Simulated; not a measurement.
# What PBEsol and r²SCAN cost for Ga47SiN48

The system is a supercell of composition Ga47SiN48. A run at the r²SCAN level (96 atoms, 1×1×1 shifted k mesh) took 7.6 s, on one NVIDIA GB200 GPU and 8 threads of an Arm Neoverse V2. Every run below took under ten seconds.

Cell: 96 atoms, edges of 9.548, 11.025 and 10.371 Å, angles of 90°, 11.37 Å³ per atom. Single point with forces, populations and analysis of states, computed with an electronic-structure code. Settings: plane waves to 500 eV with PAW; a 1×1×1 shifted k mesh; spin-polarised; symmetry off. r²SCAN took 7.6 s on one NVIDIA GB200 GPU and 8 threads of an Arm Neoverse V2. Result: gap 0.03 eV, largest force 0.119 eV/Å, net moment 0.61 μB.

Starting cell: 96 atoms, edges of 9.548, 11.025 and 10.371 Å, angles of 90°, 11.37 Å³ per atom. Its atoms' positions may differ from those above. Relaxation of the atoms, computed with an electronic-structure code. Further output: populations. Settings: plane waves to 420 eV with PAW; a 1×1×1 shifted k mesh; spin-polarised; symmetry off. PBEsol took 7.2 s on one NVIDIA GB200 GPU and 8 threads of an Arm Neoverse V2. Result: no gap.

The r²SCAN run was launched with `dft run in.yaml --threads 8 --pin off --max-ram 118750MiB --runs-dir r --events-out ev --progress --plain --backend cuda --devices 0, --max-vram 170GiB`.

Times are wall-clock times, each measured once on a shared host, where other jobs can slow it. Other jobs may have used the GPU too. The program was a development build of December 2026, and later builds may differ in speed. With spin, its times can include a search for a lower state. Gaps lie between the cell's highest filled and lowest empty level on the k mesh. The 1×1×1 mesh is coarse, and a denser one would cost more. Some runs may not have reached the lowest state. Results belong to these settings; their convergence is not shown here.
